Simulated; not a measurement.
# C2H5FSZn at 8 levels of theory: results, times and hardware

C2H5FSZn (SMILES C[CH](S)[Zn][F]) has 10 atoms, and is taken here as neutral and with spin multiplicity 1. A run at the CCSD(T)/def2-TZVPP level (269 basis functions) needed 15 s, on one NVIDIA H100 GPU and 2 threads of an AMD EPYC 7R13 (Zen 3). Every run below took under a minute.

Neighbour distances include: Zn–F 1.75 Å, Zn–C 1.93 Å, C–S 1.83 Å, C–C 1.52 Å. Single points, computed with an electronic-structure code.

| Method | Basis | Energy (hartree) | Correlation energy (hartree) | HOMO–LUMO gap (eV) | Dipole (D) | Wall time | Hardware | Notes |
| --- | --- | --- | --- | --- | --- | --- | --- | --- |
| PBE-D4 | def2-TZVPP (269 functions) | −2356.13318 | – | 3.79 | 2.64 | 6.5 s | 2 threads, AMD EPYC 7R13 (Zen 3) | also forces |
| r²SCAN-D4 | def2-TZVPP (269 functions) | −2356.63823 | – | 4.27 | 2.66 | 11 s | 2 threads, AMD EPYC 7R13 (Zen 3) | also forces |
| B3LYP-D4 | def2-TZVPP (269 functions) | −2356.85211 | – | 5.26 | 2.70 | 13 s | 2 threads, AMD EPYC 7R13 (Zen 3) | also forces |
| PBE0-D4 | def2-TZVPP (269 functions) | −2356.19168 | – | 5.75 | – | 12 s | 2 threads, AMD EPYC 7R13 (Zen 3) |  |
| ωB97M-V | def2-TZVPP (269 functions) | −2356.57776 | – | 9.51 | 2.58 | 28 s | 2 threads, AMD EPYC 7R13 (Zen 3) | also forces |
| B2PLYP | def2-TZVPP (269 functions) | −2356.23209 | – | – | – | 16 s | 2 threads, AMD EPYC 7R13 (Zen 3) | 17 frozen orbitals |
| MP2 | def2-QZVPP (491 functions) | −2354.97504 | −1.39143 | – | – | 17 s | 1 × NVIDIA H100 + 2 threads, AMD EPYC 7R13 (Zen 3) | 17 frozen orbitals |
| CCSD(T) | def2-TZVPP (269 functions) | −2354.84632 | −1.32541 | – | – | 15 s | 1 × NVIDIA H100 + 2 threads, AMD EPYC 7R13 (Zen 3) | 17 frozen orbitals |

No ratio to PBE-D4/def2-TZVPP is drawn for the higher levels, because of different hardware or settings or possibly different loads on the hosts. A busy host probably lengthened the runs of MP2/def2-QZVPP and CCSD(T)/def2-TZVPP.

Neighbour distances at the start include: Zn–F 1.76 Å, Zn–C 1.94 Å, C–S 1.86 Å, C–C 1.53 Å. Geometry optimisation, run with an electronic-structure code. Settings: def2-TZVP (208 functions). PBE0-D4 took 24 s on one NVIDIA H100 GPU and 2 threads of an AMD EPYC 7R13 (Zen 3). Result: energy −2356.18901 hartree, dipole 2.66 D.

A busy host probably lengthened the run of PBE0-D4.

The CCSD(T)/def2-TZVPP run was launched with `dft run in.yaml --threads 2 --pin off --events-out ev --progress --plain --max-ram 32768MiB --backend cuda --devices 0, --max-vram 18GiB`.

Each time is the wall time of a single run on a host shared with other jobs, which makes it rough. Other jobs may have used the GPU too. The times of the program are those of a development build of December 2026. Unless noted, its times include a search for a lower state from other starts. Results belong to these settings; their convergence is not shown here.
